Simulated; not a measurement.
Li64O31Cl: results and run times by method

The system is a supercell of composition Li64O31Cl with a charge of −1 per cell. A run at the HSE06 level (96 atoms, 1×1×1 shifted k mesh) took 21 s, on one NVIDIA GB200 GPU and 8 threads of an Arm Neoverse V2. Every run below took under a minute.

Cell: 96 atoms, edges of 9.160 Å, angles of 90°, 8.01 Å³ per atom. Single point with forces, populations and analysis of states, run with an electronic-structure code. Settings: plane waves to 420 eV with PAW; a 1×1×1 shifted k mesh; spin-polarised; symmetry off. HSE06 took 21 s on one NVIDIA GB200 GPU and 8 threads of an Arm Neoverse V2. Result: gap 0.59 eV, largest force 0.133 eV/Å, net moment 2.00 μB.

At one k point in this cell, the results of HSE06 may be off.

Starting cell: 96 atoms, edges of 9.160 Å, angles of 90°, 8.01 Å³ per atom. Its atoms' positions may differ from those above. Relaxation of the atoms, run with an electronic-structure code. Further output: populations. Settings: plane waves to 420 eV with PAW; a 1×1×1 shifted k mesh; no spin polarisation; symmetry off. PBEsol took 43 s on 7 threads of an Arm Neoverse V2. Result: gap 0.20 eV.

The HSE06 run was launched with:
    dft run in.yaml --threads 8 --pin off --max-ram 118750MiB --runs-dir r --events-out ev --progress --plain --backend cuda --devices 0, --max-vram 170GiB

Each time is the wall time of a single run on a host shared with other jobs, which makes it rough. Other jobs may have used the GPU too. The times of the program are those of a development build of December 2026. With spin, its times can include a search for a lower state. Gaps lie between the cell's highest filled and lowest empty level on the k mesh. Results belong to these settings; their convergence is not shown here.
